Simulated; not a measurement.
The cost of calculations on CaH2F4

The system is a crystal of composition CaH2F4. A run at the HSE06 level (14 atoms, 4×4×4 k mesh) needed 73 s, on one NVIDIA H100 GPU and 2 threads of an AMD EPYC 7R13 (Zen 3).

Cell: 14 atoms, space group Fddd, edges of 7.291, 5.944 and 5.761 Å, angles of 77°, 52.6° and 50.4°, 10.52 Å³ per atom. Single points with forces, stress and bands on a path, run with an electronic-structure code. Settings: no spin polarisation. Each run used one NVIDIA H100 GPU and 2 threads of an AMD EPYC 7R13 (Zen 3).

Method  Basis        k mesh  Gap (eV)  Pressure (GPa)  Largest force (eV/Å)  Wall time  Notes
PBE     PAW, 420 eV  6×6×6   7.90      3.5             0.170                 18 s
r²SCAN  PAW, 500 eV  6×6×6   8.67      0.0             0.002                 23 s
HSE06   PAW, 420 eV  4×4×4   10.15     0.9             0.200                 73 s
PBE0    PAW, 420 eV  4×4×4   10.93     0.9             0.187                 55 s       also fields on a grid

No ratio to PBE is drawn for r²SCAN, HSE06 or PBE0, since the runs differ in settings.

Starting cell: 14 atoms, space group Fddd, edges of 7.457, 6.120 and 5.823 Å, angles of 77.2°, 53.2° and 49.6°, 11.13 Å³ per atom. Relaxation of cell and atoms, computed with an electronic-structure code. Settings: plane waves to 500 eV with PAW; a 6×6×6 k mesh; no spin polarisation. r²SCAN took 28 s on one NVIDIA H100 GPU and 2 threads of an AMD EPYC 7R13 (Zen 3). Result: relaxed volume 10.52 Å³/atom, gap 8.67 eV.

Each time is the wall time of a single run on a host shared with other jobs, which makes it rough. Other jobs may have used the GPU too. The times of the program are those of a development build of December 2026. Gaps are read on the k mesh, which can miss the band edges. The results hold for the settings shown, and need not be converged.
